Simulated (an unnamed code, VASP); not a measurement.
# What r²SCAN cost for CsAsH4

The system is a crystal of composition CsAsH4. A relaxation of cell and atoms at the r²SCAN+rVV10 level (6 atoms, 4×4×8 k mesh) took 29 min in VASP, with 1 MPI rank on an Intel Xeon.

Starting cell: 6 atoms, space group Cmmm, edges of 5.615, 5.615 and 3.281 Å, angles of 90°, 90° and 86.2°, 17.20 Å³ per atom. Relaxation of cell and atoms, computed with VASP 6.6.1. Settings: plane waves to 550 eV with PAW (As, Cs_sv, H); a 4×4×8 k mesh; no spin polarisation. r²SCAN+rVV10 took 29 min with 1 MPI rank on an Intel Xeon. Result: relaxed volume 17.45 Å³/atom, no gap.

The time of r²SCAN+rVV10 includes a first relaxation with PBE, which took 4.5 min.

Starting cell: 6 atoms, space group Cmmm, edges of 5.503, 5.503 and 3.687 Å, angles of 90°, 90° and 91.4°, 18.61 Å³ per atom. Relaxation of cell and atoms, computed with the unnamed code. Settings: plane waves to 420 eV with PAW; a 4×4×6 k mesh; no spin polarisation; PBEsol. Result: relaxed volume 17.20 Å³/atom, no gap.

Each step of the r²SCAN+rVV10 run was launched with `mpirun -np 1 vasp_std > vasp.out`.

Times are wall-clock times, each measured once on a host shared with other jobs, which makes it rough. The unnamed code was a development build of December 2026. Results belong to these settings; their convergence is not shown here.
